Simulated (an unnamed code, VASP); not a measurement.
# How long does B3LYP take for NaBi?

The system is a crystal of composition NaBi. A relaxation of cell and atoms at the B3LYP level (2 atoms, 4×4×3 k mesh) finished in 3.2 min in the unnamed code, on 2 threads of an Intel Xeon at 2.7 GHz.

Starting cell: 2 atoms, space group P4/mmm, edges of 3.405, 3.405 and 4.867 Å, angles of 90°, 28.22 Å³ per atom. Relaxations of cell and atoms, run with the unnamed code. Settings: no spin polarisation.

| Method | Basis | k mesh | Relaxed volume (Å³/atom) | Gap (eV) | Wall time | Hardware |
| --- | --- | --- | --- | --- | --- | --- |
| PBE | PAW, 420 eV | 6×6×4 | 29.37 | none | 2.9 s | 4 threads, Arm Neoverse V2 |
| r²SCAN | PAW, 500 eV | 16×16×12 | 28.23 | none | 1.8 min | 1 thread, Arm Neoverse V2 |
| HF | PAW, 420 eV | 4×4×3 | 31.58 | none | 74 s | 2 threads, Intel Xeon at 2.7 GHz |
| B3LYP | PAW, 420 eV | 4×4×3 | 28.25 | none | 3.2 min | 2 threads, Intel Xeon at 2.7 GHz |
| HSE06 | PAW, 420 eV | 4×4×3 | 26.99 | none | 4.2 min | 2 threads, Intel Xeon at 2.5 GHz (Skylake/Cascade Lake) |
| PBE0 | PAW, 420 eV | 4×4×3 | 26.94 | none | 4.6 min | 2 threads, Intel Xeon at 2.5 GHz (Skylake/Cascade Lake) |

No ratio to PBE is drawn for the higher levels, since the runs differ in hardware and settings.

The cell is the same as at the start above. Single points with forces and stress, run with VASP 6.6.1. Settings: no spin polarisation. Each one ran with 1 MPI rank on an Intel Xeon Platinum 8375C (Ice Lake).

| Method | Basis | k mesh | Gap (eV) | Pressure (GPa) | Notes |
| --- | --- | --- | --- | --- | --- |
| PBE | PAW (Bi_d, Na_pv), 500 eV | 3×3×2 | none | 1.4 | also fields on a grid |
| r²SCAN | PAW (Bi_d, Na_pv), 520 eV | 7×7×5 | none | −0.1 |  |
| r²SCANh | PAW (Bi_d, Na_pv), 440 eV | 4×4×3 | none | 1.1 |  |

The B3LYP run was launched with `dft run input.yaml --threads 2 --pin off --max-ram 5632MiB --backend cpu --events-out ev --progress --plain --runs-dir out`.

Each time is the wall time of a single run on a shared host, where other jobs can slow it. The times of the unnamed code are those of a development build of December 2026. The 3×3×2 and 4×4×3 meshes are coarse, and a denser one would cost more. The results hold for the settings shown, and need not be converged.
